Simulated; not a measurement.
# C7H10F2OTi at 11 levels of theory: results, times and hardware

C7H10F2OTi (SMILES CC[C]12[CH]3[CH]4[CH]5[CH]1[Ti]4532([OH])([F])[F]) has 21 atoms, and is taken here as neutral and with spin multiplicity 1. A run at the CCSD(T)/def2-TZVPP level (514 basis functions) needed 2.8 min, on one NVIDIA H100 GPU and 4 threads of an AMD EPYC 7R13 (Zen 3).

Neighbour distances include: Ti–F 1.78 Å, Ti–O 1.82 Å, Ti–C 2.35 to 2.37 Å, C–C 1.41 to 1.52 Å. Single points, computed with an electronic-structure code. Each run used one NVIDIA H100 GPU and 4 threads of an AMD EPYC 7R13 (Zen 3).

| Method | Basis | Energy (hartree) | Correlation energy (hartree) | HOMO–LUMO gap (eV) | Dipole (D) | Wall time | Notes |
| --- | --- | --- | --- | --- | --- | --- | --- |
| BLYP-D4 | def2-TZVPP (514 functions) | −1397.52320 | – | 3.32 | – | 6.5 s |  |
| revPBE-D4 | def2-TZVPP (514 functions) | −1397.40093 | – | 3.44 | – | 3.8 s |  |
| B97M-V | def2-TZVPP (514 functions) | −1397.32428 | – | 3.76 | – | 6.5 s |  |
| r²SCAN-D4 | def2-TZVPP (514 functions) | −1397.32003 | – | 3.70 | 1.80 | 5.5 s | also forces |
| BHLYP-D4 | def2-TZVPP (514 functions) | −1397.28993 | – | 7.67 | – | 4.3 s |  |
| HSE06-D4 | def2-TZVPP (514 functions) | −1396.78088 | – | 4.80 | – | 6.0 s |  |
| PBE0-D4 | def2-TZVPP (514 functions) | −1396.81796 | – | 5.57 | – | 6.5 s |  |
| PBE-QIDH | def2-TZVPP (514 functions) | −1396.61787 | – | – | – | 11 s | 15 frozen orbitals |
| MP2 | def2-QZVPP (963 functions) | −1396.03643 | −2.53174 | – | – | 15 s | 15 frozen orbitals |
| RPA@PBE | def2-TZVPP (514 functions) | −1396.94496 | −3.65176 | – | – | 10 s | 15 frozen orbitals |
| CCSD(T) | def2-TZVPP (514 functions) | −1395.95684 | −2.49032 | – | – | 2.8 min | 15 frozen orbitals |

No ratio to BLYP-D4/def2-TZVPP is drawn for the higher levels, because of different settings or a GPU on a shared host.

The CCSD(T)/def2-TZVPP run was launched with `dft run in.yaml --threads 4 --pin off --events-out ev --progress --plain --max-ram 66560MiB --backend cuda --devices 0, --max-vram 37GiB`.

Times are wall-clock times, each measured once on a host shared with other jobs, which makes it rough. Other jobs may have used the GPU too. The program was a development build of December 2026, and later builds may differ in speed. Unless noted, its times include a search for a lower state from other starts. The results hold for the settings shown, and need not be converged.
